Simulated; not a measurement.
# Al2N2H8 at 2 levels of theory: results, times and hardware

Al2N2H8 has 12 atoms, and is taken here with a charge of −1 and with spin multiplicity 2. A run at the PBE0/def2-TZVPD level (232 basis functions) finished in 11 s, on 2 threads of an Arm Neoverse V2. Every run below took under a minute.

Neighbour distances: Al–Al 2.85 Å, Al–N 1.97 Å, Al–H 1.60 Å, N–H 1.02 Å. Single point, run with an electronic-structure code. Settings: def2-TZVPD (232 functions); unrestricted; no search from other starts. PBE0 took 11 s on 2 threads of an Arm Neoverse V2. Result: energy −598.97551 hartree.

Another geometry was used too. Neighbour distances: Al–Al 2.82 Å, Al–N 1.96 Å, Al–H 1.59 Å, N–H 1.01 Å. Single point with forces, computed with an electronic-structure code. Settings: def2-TZVPD (232 functions); unrestricted. revPBE took 36 s on 4 threads of an Arm Neoverse V2. Result: energy −599.19063 hartree.

The PBE0 run was launched with `dft run input.yaml --threads 2 --pin off --max-ram 5220MiB --events-out events.jsonl --progress --plain --runs-dir runs`.

Times are wall-clock times, each measured once on a host shared with other jobs, which makes it rough. The times of the program are those of a development build of December 2026. Unless noted, its times include a search for a lower state from other starts. The results hold for the settings shown, and need not be converged.
